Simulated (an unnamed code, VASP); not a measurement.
# CsUCuSe3 at 2 levels of theory: results, times and hardware

The system is a crystal of composition CsUCuSe3. A run at the r²SCAN level (12 atoms, 5×5×2 k mesh) needed 82 min in VASP, with 4 MPI ranks on an Intel Xeon 6975P-C (Granite Rapids).

Cell: 12 atoms, space group Cmcm, edges of 4.159, 8.189 and 10.757 Å, angles of 90°, 90° and 75.3°, 29.53 Å³ per atom. Single point with forces, stress, bands on a path, DOS, populations and fields on a grid, computed with the unnamed code. Settings: plane waves to 420 eV with PAW; a 5×5×2 k mesh; no spin polarisation; started from an earlier run. PBE result: no gap, pressure −0.8 GPa, largest force 0.359 eV/Å.

Another cell: 12 atoms, space group Cmcm, edges of 8.276, 8.276 and 10.870 Å, angles of 90°, 90° and 150.6°, 30.47 Å³ per atom. Single point with forces and stress, computed with VASP 6.6.1. Settings: plane waves to 800 eV with PAW (Cs_sv, Cu, Se, U); a 5×5×2 k mesh; no spin polarisation. r²SCAN took 82 min with 4 MPI ranks on an Intel Xeon 6975P-C (Granite Rapids). Result: gap 0.02 eV, pressure −2.8 GPa, largest force 0.709 eV/Å.

The forces show that the atoms are well away from equilibrium. The time of r²SCAN includes a first step with PBE, which took 25 min.

Each step of the r²SCAN run was launched with `mpirun -np 4 vasp_std > vasp.out`.

Times are wall-clock times, each measured once on a shared host, where other jobs can slow it. Gaps are read on the k mesh, which can miss the band edges. Results belong to these settings; their convergence is not shown here.
